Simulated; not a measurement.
Timings for CH2GaOSn: MP2 and CCSD(T)

CH2GaOSn has 6 atoms, and is taken here as neutral and with spin multiplicity 2. A run at the CCSD(T)/def2-SVP level (96 basis functions) needed 37 s, on 2 threads of an Intel Xeon Platinum 8259CL (Cascade Lake). Every run below took under a minute.

Neighbour distances include: Ga–Sn 3.21 Å, Sn–O 2.39 Å, Sn–C 2.26 Å, Ga–O 1.92 Å. Single points, computed with an electronic-structure code. Settings: unrestricted; core potential. Each run used 2 threads of an Intel Xeon Platinum 8259CL (Cascade Lake).

Method   Basis                       Energy (hartree)  Correlation energy (hartree)  Wall time  Notes
MP2      def2-TZVPP (188 functions)  −2251.43886       −0.90972                      30 s       15 frozen orbitals
CCSD(T)  def2-SVP (96 functions)     −2250.78341       −0.64606                      37 s       15 frozen orbitals

No ratio is drawn from the two times, since the runs differ in settings.

The CCSD(T)/def2-SVP run was launched with:
    dft run input.yaml --threads 2 --pin off --max-ram 4350MiB --events-out events.jsonl --progress --plain --runs-dir runs

Each time is the wall time of a single run on a host shared with other jobs, which makes it rough. The times of the program are those of a development build of December 2026. Unless noted, its times include a search for a lower state from other starts. The results hold for the settings shown, and need not be converged.
